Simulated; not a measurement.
# Timings for YB2C2: PBE, r²SCAN and more

The system is a crystal of composition YB2C2. A relaxation of cell and atoms at the r²SCAN level (10 atoms, 8×8×10 k mesh) finished in 4.8 min, on 1 thread of an Arm Neoverse N1. Every run below took under five minutes.

Starting cell: 10 atoms, space group P4/mbm, edges of 5.334, 5.334 and 3.587 Å, angles of 90°, 10.20 Å³ per atom. Relaxations of cell and atoms, computed with an electronic-structure code. Settings: an 8×8×10 k mesh; no spin polarisation.

| Method | Basis | Relaxed volume (Å³/atom) | Gap (eV) | Wall time | Hardware |
| --- | --- | --- | --- | --- | --- |
| PBE | PAW, 420 eV | 10.23 | none | 91 s | 1 thread, Arm Neoverse V2 |
| PBEsol | PAW, 420 eV | 9.95 | none | 3.1 min | 1 thread, Arm Neoverse V2 |
| r²SCAN | PAW, 500 eV | 10.19 | none | 4.8 min | 1 thread, Arm Neoverse N1 |

No ratio to PBE is drawn for r²SCAN, since the runs differ in hardware and settings.

The r²SCAN run was launched with `dft run input.yaml --threads 1 --pin off --max-ram 2560MiB --backend cpu --events-out ev --progress --plain --runs-dir out`.

Each time is the wall time of a single run on a shared host, where other jobs can slow it. The program was a development build of December 2026, and later builds may differ in speed. The results hold for the settings shown, and need not be converged.
